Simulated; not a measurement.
# Timings for C5H7FS: r²SCAN, CCSD(T) and more

C5H7FS (SMILES FC1CCC=CS1) has 14 atoms, and is taken here as neutral and with spin multiplicity 1. A run at the CCSD(T)/def2-SVP level (137 basis functions) finished in 26 s, on 4 threads of an Arm Neoverse V1. Every run below took under a minute.

Neighbour distances: C–S 1.76 to 1.84 Å, C–F 1.37 Å, C–C 1.35 to 1.53 Å, C–H 1.10 to 1.11 Å. Single points, computed with an electronic-structure code. Each one ran with 4 threads of an Arm Neoverse V1.
- MP2 (def2-TZVPP, 326 functions; 11 frozen orbitals): 11 s; energy −691.72925 hartree, correlation energy −1.24391 hartree
- CCSD(T) (def2-SVP, 137 functions; 11 frozen orbitals): 26 s; energy −691.09457 hartree, correlation energy −1.08789 hartree

No cost ratio is given, since the runs differ in settings.

Another geometry was used too. Neighbour distances: C–S 1.75 to 1.84 Å, C–F 1.37 Å, C–C 1.33 to 1.52 Å, C–H 1.08 to 1.10 Å. Single point, run with an electronic-structure code. Settings: def2-SVP (137 functions); no search from other starts. r²SCAN-D4 took 2.0 s on 4 threads of an Arm Neoverse V1. Result: energy −692.22692 hartree.

The CCSD(T)/def2-SVP run was launched with `dft run input.yaml --threads 4 --pin off --max-ram 7830MiB --events-out events.jsonl --progress --plain --runs-dir runs`.

Times are wall-clock times, each measured once on a shared host, where other jobs can slow it. The program was a development build of December 2026, and later builds may differ in speed. Unless noted, its times include a search for a lower state from other starts. The results hold for the settings shown, and need not be converged.
